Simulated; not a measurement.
Timings for SbH3F: PBE, CCSD(T) and more

SbH3F (SMILES [F-].[SbH3]) has 5 atoms, and is taken here with a charge of −1 and with spin multiplicity 1. A run at the CCSD(T)/def2-TZVPPD level (147 basis functions) finished in 30 s, on 2 threads of an Arm Neoverse V1. Every run below took under a minute.

Neighbour distances: Sb–H 1.72 to 1.85 Å. No bond of normal length joins F and SbH3, which come within 2.72 Å. Single points, run with an electronic-structure code. Settings: def2-TZVPPD (147 functions); core potential. Each run used 2 threads of an Arm Neoverse V1.

Method     Energy (hartree)  Correlation energy (hartree)  HOMO–LUMO gap (eV)  Wall time  Notes
PBE-D4     −341.86178        –                             –                   1.2 s
r²SCAN-D4  −342.00869        –                             –                   2.5 s
B3LYP-D4   −342.05857        –                             –                   1.6 s
PBE0-D4    −341.86466        –                             5.39                1.6 s
ωB97M-V    −341.87962        –                             –                   5.5 s
CCSD(T)    −341.15078        −0.68420                      –                   30 s       5 frozen orbitals

At the same numerical settings on the same kind of machine, r²SCAN-D4 took about 2.1 times as long as PBE-D4, ωB97M-V about 4.6 times and CCSD(T) about 25 times.

The CCSD(T) run was launched with:
    dft run in.yaml --threads 2 --pin off --events-out ev --progress --plain --max-ram 5222MiB

Times are wall-clock times, each measured once on a host shared with other jobs, which makes it rough. The program was a development build of December 2026, and later builds may differ in speed. Unless noted, its times include a search for a lower state from other starts. The results hold for the settings shown, and need not be converged.
